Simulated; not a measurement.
Timings for Ge2Te4: PBE, PBE0 and more

Ge2Te4 has 6 atoms, and is taken here with a charge of −1 and with spin multiplicity 2. A run at the PBE0-D4/def2-SVP level (168 basis functions) needed 21 s, on 4 threads of an Arm Neoverse V2.

Neighbour distances: Te–Te 2.75 Å, Ge–Te 2.40 to 2.59 Å. Single points, computed with an electronic-structure code. Settings: def2-SVP (168 functions); unrestricted; no search from other starts; core potential. Each one ran with 4 threads of an Arm Neoverse V2.

Method   Energy (hartree)  Wall time  Notes
BLYP-D4  −5225.75140       9.5 s      started from an earlier run
PBE-D4   −5225.18849       17 s       started from an earlier run
PBE0-D4  −5225.35240       21 s

No ratio to PBE-D4 is drawn for PBE0-D4, since the runs differ in settings. The highest filled level lies above zero in at least one run, where the extra charge is then held only by the finite basis.

The PBE0-D4 run was launched with:
    dft run in.yaml --threads 4 --pin off --events-out ev --progress --plain --max-ram 4787MiB

Each time is the wall time of a single run on a shared host, where other jobs can slow it. The program was a development build of December 2026, and later builds may differ in speed. The results hold for the settings shown, and need not be converged.
